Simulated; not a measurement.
What PBE and PBE0 cost for CH6AsCu

CH6AsCu has 9 atoms, and is taken here as neutral and with spin multiplicity 3, which need not be its ground state. A run at the PBE0-D4/def2-TZVP level (160 basis functions) needed 11 s, on 4 threads of an Intel Xeon Platinum 8581C (Emerald Rapids).

Neighbour distances: Cu–As 2.35 Å, Cu–C 1.93 Å, As–H 1.52 Å, C–H 1.10 Å. Single points, computed with an electronic-structure code. Settings: def2-TZVP (160 functions); unrestricted; no search from other starts. Each run used 4 threads of an Intel Xeon Platinum 8581C (Emerald Rapids).

Method     Energy (hartree)  Wall time  Notes
PBE-D4     −3917.33484       4.1 s      started from an earlier run
r²SCAN-D4  −3917.92604       7.5 s      started from an earlier run
PBE0-D4    −3917.39930       11 s

No ratio to PBE-D4 is drawn for r²SCAN-D4 or PBE0-D4, because of different settings or a start from an earlier run.

The PBE0-D4 run was launched with:
    dft run in.yaml --threads 4 --pin off --events-out ev --progress --plain --max-ram 3916MiB

Times are wall-clock times, each measured once on a host shared with other jobs, which makes it rough. The times of the program are those of a development build of December 2026. The results hold for the settings shown, and need not be converged.
